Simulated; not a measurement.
# Timings for AlSi2HF3: HF and r²SCAN

AlSi2HF3 has 7 atoms, and is taken here with a charge of +1 and with spin multiplicity 1. A run at the r²SCAN-D4/def2-SVP level (101 basis functions) took 1.4 s, on 2 threads of an Intel Xeon 6975P-C (Granite Rapids).

Neighbour distances include: Si–Si 2.47 Å, Al–Si 2.52 Å, Si–F 1.61 Å, Al–F 1.62 to 1.68 Å. Single points, computed with an electronic-structure code. Each run used 2 threads of an Intel Xeon 6975P-C (Granite Rapids).

| Method | Basis | Energy (hartree) | HOMO–LUMO gap (eV) | Wall time | Notes |
| --- | --- | --- | --- | --- | --- |
| r²SCAN-D4 | def2-SVP (101 functions) | −1120.61059 | 0.81 | 1.4 s | no search from other starts |
| HF | STO-3G (43 functions) | −1104.72051 | – | 0.18 s |  |

No cost ratio is given, since the runs differ in settings.

The r²SCAN-D4/def2-SVP run was launched with `dft run input.yaml --threads 2 --pin off --max-ram 4350MiB --events-out events.jsonl --progress --plain --runs-dir runs`.

Times are wall-clock times, each measured once on a shared host, where other jobs can slow it. The program was a development build of December 2026, and later builds may differ in speed. Unless noted, its times include a search for a lower state from other starts. Results belong to these settings; their convergence is not shown here.
